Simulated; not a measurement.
# Timings for GeSiH2Br2: HF and r²SCAN

GeSiH2Br2 (SMILES Br[SiH]=[Ge-][Br].[H+]) has 6 atoms, and is taken here as neutral and with spin multiplicity 1. A run at the r²SCAN-D4/def2-SVP level (124 basis functions) needed 2.9 s, on 2 threads of an Arm Neoverse V1. Every run below took under ten seconds.

Neighbour distances: Ge–Br 2.35 Å, Si–Br 2.23 Å, Ge–Si 2.47 Å, Si–H 1.47 Å. No bond of normal length joins GeSiHBr2 and H, which come within 1.99 Å. Single points, run with an electronic-structure code. Each run used 2 threads of an Arm Neoverse V1.

| Method | Basis | Energy (hartree) | Wall time | Notes |
| --- | --- | --- | --- | --- |
| r²SCAN-D4 | def2-SVP (124 functions) | −7515.02978 | 2.9 s | no search from other starts |
| HF | STO-3G (65 functions) | −7427.83056 | 0.58 s |  |

No cost ratio is given, since the runs differ in settings.

The r²SCAN-D4/def2-SVP run was launched with `dft run input.yaml --threads 2 --pin off --max-ram 4350MiB --events-out events.jsonl --progress --plain --runs-dir runs`.

Times are wall-clock times, each measured once on a shared host, where other jobs can slow it. The program was a development build of December 2026, and later builds may differ in speed. Unless noted, its times include a search for a lower state from other starts. The results hold for the settings shown, and need not be converged.
